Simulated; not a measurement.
C12H26Se: results and run times by method

C12H26Se has 39 atoms, and is taken here with a charge of −1 and with spin multiplicity 2. A run at the PBE0-D4/def2-TZVP level (576 basis functions) finished in 4.7 s, on one NVIDIA H100 GPU and 2 threads of an AMD EPYC 7R13 (Zen 3), building on an earlier run. Every run below took under ten seconds.

Neighbour distances: C–C 1.49 to 1.56 Å, Se–H 1.49 Å, C–H 1.10 to 1.12 Å. No bond of normal length joins C12H25 and HSe, which come within 2.75 Å. Single points, computed with an electronic-structure code. Settings: def2-TZVP (576 functions); unrestricted; no search from other starts; density fitting; started from an earlier run. Each run used one NVIDIA H100 GPU and 2 threads of an AMD EPYC 7R13 (Zen 3).

Method   Energy (hartree)  Wall time
PBE-D4   −2873.63207       4.3 s
PBE0-D4  −2873.79413       4.7 s

No cost ratio is given, because of a start from an earlier run. The highest filled level lies above zero in at least one run, where the extra charge is then held only by the finite basis.

The PBE0-D4 run was launched with:
    dft run in.yaml --threads 2 --pin off --events-out ev --progress --plain --max-ram 22528MiB --backend cuda --devices 0, --max-vram 18GiB

Each time is the wall time of a single run on a host shared with other jobs, which makes it rough. Other jobs may have used the GPU too. The program was a development build of December 2026, and later builds may differ in speed. Results belong to these settings; their convergence is not shown here.
